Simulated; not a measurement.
# Timings for C2H4BrGaO: LDA, CCSD(T) and more

C2H4BrGaO (SMILES [GaH2][O]C=CBr) has 9 atoms, and is taken here as neutral and with spin multiplicity 1. A run at the CCSD(T)/def2-TZVPP level (245 basis functions) finished in 4.4 min, on 4 threads of an AMD EPYC 7B13 (Zen 3). Every run below took under five minutes.

Neighbour distances include: C–Br 1.88 Å, Ga–O 1.81 Å, C–O 1.34 Å, C–C 1.33 Å. Single points, run with an electronic-structure code. Each run used 4 threads of an AMD EPYC 7B13 (Zen 3).

| Method | Basis | Energy (hartree) | Correlation energy (hartree) | HOMO–LUMO gap (eV) | Dipole (D) | Wall time | Notes |
| --- | --- | --- | --- | --- | --- | --- | --- |
| LDA | def2-TZVPP (245 functions) | −4645.04697 | – | 2.79 | – | 1.4 s |  |
| BLYP-D4 | def2-TZVPP (245 functions) | −4652.96365 | – | 2.75 | – | 2.2 s |  |
| B97M-V | def2-TZVPP (245 functions) | −4652.04700 | – | 3.12 | – | 9.5 s |  |
| r²SCAN-D4 | def2-TZVPP (245 functions) | −4652.78841 | – | 3.29 | 2.69 | 4.5 s | also forces |
| BHLYP-D4 | def2-TZVPP (245 functions) | −4652.78259 | – | 6.40 | – | 5.0 s |  |
| HSE06-D4 | def2-TZVPP (245 functions) | −4652.16942 | – | 3.95 | – | 5.5 s |  |
| PBE0-D4 | def2-TZVPP (245 functions) | −4652.17372 | – | 4.71 | – | 4.6 s |  |
| B2PLYP | def2-TZVPP (245 functions) | −4652.02900 | – | – | – | 8.5 s | 21 frozen orbitals |
| MP2 | def2-QZVPP (469 functions) | −4650.39526 | −1.66209 | – | – | 32 s | 21 frozen orbitals |
| RPA@PBE | def2-TZVPP (245 functions) | −4650.19632 | −1.64446 | – | – | 5.5 s | 21 frozen orbitals |
| CCSD(T) | def2-TZVPP (245 functions) | −4649.75791 | −1.12202 | – | – | 4.4 min | 21 frozen orbitals |

At the same numerical settings on the same kind of machine, B2PLYP/def2-TZVPP took about 6.0 times as long as LDA/def2-TZVPP, RPA@PBE/def2-TZVPP about 3.9 times and CCSD(T)/def2-TZVPP about 190 times. No ratio to LDA/def2-TZVPP is drawn for r²SCAN-D4/def2-TZVPP or MP2/def2-QZVPP, since the runs differ in settings.

The CCSD(T)/def2-TZVPP run was launched with `dft run in.yaml --threads 4 --pin off --events-out ev --progress --plain --max-ram 10444MiB`.

Each time is the wall time of a single run on a shared host, where other jobs can slow it. The times of the program are those of a development build of December 2026. Unless noted, its times include a search for a lower state from other starts. The results hold for the settings shown, and need not be converged.
